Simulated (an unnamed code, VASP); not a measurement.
CaAgI3 at 2 levels of theory: results, times and hardware

The system is a crystal of composition CaAgI3. A relaxation of cell and atoms at the r²SCAN+rVV10 level (5 atoms, 4×4×4 k mesh) needed 50 min in VASP, with 1 MPI rank on an Intel Xeon (Emerald Rapids).

Starting cell: 5 atoms, space group R3m, edges of 5.934 Å, angles of 87.3°, 41.67 Å³ per atom. Relaxation of cell and atoms, computed with VASP 6.6.1. Settings: plane waves to 550 eV with PAW (Ag, Ca_sv, I); a 4×4×4 k mesh; no spin polarisation. r²SCAN+rVV10 took 50 min with 1 MPI rank on an Intel Xeon (Emerald Rapids). Result: relaxed volume 43.02 Å³/atom, gap 1.05 eV.

The time of r²SCAN+rVV10 includes a first relaxation with PBE, which took 9.7 min.

Starting cell: 5 atoms, space group R3m, edges of 11.524 Å, angles of 23°, 41.06 Å³ per atom. Relaxation of cell and atoms, computed with the unnamed code. Settings: plane waves to 420 eV with PAW; a 6×6×6 k mesh; no spin polarisation; PBEsol. Result: relaxed volume 37.13 Å³/atom, gap 1.80 eV.

Each step of the r²SCAN+rVV10 run was launched with:
    mpirun -np 1 vasp_std > vasp.out

Times are wall-clock times, each measured once on a shared host, where other jobs can slow it. The unnamed code was a development build of December 2026. Gaps are read on the k mesh, which can miss the band edges. Results belong to these settings; their convergence is not shown here.
